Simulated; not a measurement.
# C2Hf2 at 3 levels of theory: results, times and hardware

C2Hf2 has 4 atoms, and is taken here with a charge of +1 and with spin multiplicity 2. A run at the PBE0-D4/def2-TZVP level (142 basis functions) finished in 5.5 s, on 4 threads of an Arm Neoverse N1, building on an earlier run. Every run below took under a minute.

Neighbour distances: Hf–Hf 2.85 Å, Hf–C 2.02 Å. Single points, computed with an electronic-structure code. Settings: def2-TZVP (142 functions); unrestricted; no search from other starts; core potential; started from an earlier run. Each run used 4 threads of an Arm Neoverse N1.
- PBE-D4: 4.4 s; energy −171.77831 hartree
- r²SCAN-D4: 11 s; energy −171.80802 hartree
- PBE0-D4: 5.5 s; energy −171.68563 hartree

No ratio to PBE-D4 is drawn for r²SCAN-D4 or PBE0-D4, because of a start from an earlier run.

The PBE0-D4 run was launched with `dft run in.yaml --threads 4 --pin off --events-out ev --progress --plain --max-ram 3916MiB`.

Times are wall-clock times, each measured once on a shared host, where other jobs can slow it. The program was a development build of December 2026, and later builds may differ in speed. The results hold for the settings shown, and need not be converged.
